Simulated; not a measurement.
# The cost of calculations on C6H16GeO2

C6H16GeO2 has 25 atoms, and is taken here with a charge of +1 and with spin multiplicity 2. A run at the PBE0-D4/def2-TZVP level (392 basis functions) finished in 11 s, on one NVIDIA H100 GPU and 2 threads of an AMD EPYC 7R13 (Zen 3). Every run below took under a minute.

Neighbour distances include: Ge–O 1.80 Å, C–O 1.44 Å, C–C 1.53 Å, Ge–H 1.55 Å. Single points, computed with an electronic-structure code. Settings: def2-TZVP (392 functions); unrestricted; no search from other starts. Each run used one NVIDIA H100 GPU and 2 threads of an AMD EPYC 7R13 (Zen 3).
- PBE-D4 (started from an earlier run): 3.1 s; energy −2464.78953 hartree
- HF (started from an earlier run): 5.0 s; energy −2461.48428 hartree
- PBE0-D4: 11 s; energy −2464.86452 hartree

No ratio to PBE-D4 is drawn for PBE0-D4, since the runs differ in settings.

The PBE0-D4 run was launched with `dft run in.yaml --threads 2 --pin off --events-out ev --progress --plain --max-ram 22528MiB --backend cuda --devices 0, --max-vram 18GiB`.

Each time is the wall time of a single run on a shared host, where other jobs can slow it. Other jobs may have used the GPU too. The program was a development build of December 2026, and later builds may differ in speed. The results hold for the settings shown, and need not be converged.
